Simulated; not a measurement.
# What PBE and PBE0 cost for GaNH7OF

GaNH7OF has 11 atoms, and is taken here as neutral and with spin multiplicity 1. A geometry optimisation at the PBE0-D4/def2-SVP level (109 basis functions) took 3.0 min, on 2 threads of an AMD EPYC (Zen 3).

Neighbour distances at the start include: Ga–N 1.90 Å, Ga–H 1.56 Å, F–H 0.91 Å, O–H 0.96 to 0.97 Å. No bond of normal length joins GaNH4, HF and H2O, which come within 2.26 Å. Geometry optimisation, computed with an electronic-structure code. Settings: def2-SVP (109 functions). PBE0-D4 took 3.0 min on 2 threads of an AMD EPYC (Zen 3). Result: energy −2158.04444 hartree, dipole 4.16 D.

Neighbour distances at the start include: Ga–N 1.91 Å, Ga–H 1.57 Å, F–H 0.92 Å, O–H 0.98 Å. No bond of normal length joins GaNH4, H2O and HF, which come within 2.17 Å. Geometry optimisation, computed with an electronic-structure code. Settings: def2-SVP (109 functions). PBE took 25 s on 2 threads of an AMD EPYC 7B13 (Zen 3). Result: energy −2157.97674 hartree, dipole 2.72 D.

The PBE0-D4 run was launched with `dft run input.yaml --threads 2 --pin off --max-ram 3072MiB --backend cpu --events-out ev --progress --plain --runs-dir out`.

Each time is the wall time of a single run on a shared host, where other jobs can slow it. The program was a development build of December 2026, and later builds may differ in speed. Unless noted, its times include a search for a lower state from other starts. Results belong to these settings; their convergence is not shown here.
